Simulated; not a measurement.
C2H2N2 at 15 levels of theory: results, times and hardware

C2H2N2 (SMILES C#N.C#N) has 6 atoms, and is taken here as neutral and with spin multiplicity 1. A run at the CCSD(T)/def2-SVP level (66 basis functions) finished in 3.9 s, on 1 thread of an Intel Xeon at 2.5 GHz (Skylake/Cascade Lake). Every run below took under a minute.

Neighbour distances: C–N 1.14 Å, C–H 1.06 Å. No bond of normal length joins CHN and CHN, which come within 2.20 Å. Single points, computed with an electronic-structure code. Settings: def2-SVP (66 functions). Hardware for each run: 1 thread of an Intel Xeon at 2.5 GHz (Skylake/Cascade Lake).

Method        Energy (hartree)  Correlation energy (hartree)  Wall time  Notes
PBE-D3(BJ)    −186.48272        –                             1.6 s
PBEsol-D4     −185.73487        –                             1.4 s
B97M-V        −186.68040        –                             6.0 s
r²SCAN+rVV10  −186.54614        –                             4.5 s
HF            −185.60975        –                             0.94 s
B3LYP         −186.71093        –                             1.7 s
BHLYP         −186.59581        –                             2.3 s
ωB97M-V       −186.64621        –                             6.3 s
B2PLYP        −186.53286        –                             3.3 s      4 frozen orbitals
MP2           −186.17599        −0.56624                      1.3 s      4 frozen orbitals
RPA@PBE       −186.44368        −0.86011                      2.7 s      4 frozen orbitals
CCSD(T)       −186.21657        −0.60682                      3.9 s      4 frozen orbitals

On like hardware and at like settings, B2PLYP took about 2.1 times as long as PBE-D3(BJ), MP2 about 0.82 times and RPA@PBE about 1.7 times. A ratio under one can come from fewer iterations or a quieter host. No ratio to PBE-D3(BJ) is drawn for CCSD(T), since the runs differ in settings. MP2 gives 93 % of the correlation energy of CCSD(T).

Neighbour distances at the start: C–N 1.16 to 1.17 Å, C–H 1.09 to 1.10 Å. No bond of normal length joins CHN and CHN, which come within 2.14 Å. Geometry optimisations, computed with an electronic-structure code.

Method     Basis                       Energy (hartree)  Dipole (D)  Wall time  Hardware
PBE-D4     def2-SVP (66 functions)     −186.48750        6.61        3.0 s      2 threads, Intel Xeon 6975P-C (Granite Rapids)
r²SCAN-D4  def2-TZVPP (152 functions)  −186.81660        6.88        21 s       4 threads, AMD EPYC 7571
B3LYP-D4   def2-TZVPP (152 functions)  −186.93940        6.92        18 s       4 threads, AMD EPYC 7571

No ratio to PBE-D4/def2-SVP is drawn for r²SCAN-D4/def2-TZVPP or B3LYP-D4/def2-TZVPP, since the runs differ in hardware and settings.

The CCSD(T)/def2-SVP run was launched with:
    dft run input.yaml --threads 1 --pin off --max-ram 2610MiB --events-out events.jsonl --progress --plain --runs-dir runs

Times are wall-clock times, each measured once on a shared host, where other jobs can slow it. The program was a development build of December 2026, and later builds may differ in speed. Unless noted, its times include a search for a lower state from other starts. The results hold for the settings shown, and need not be converged.
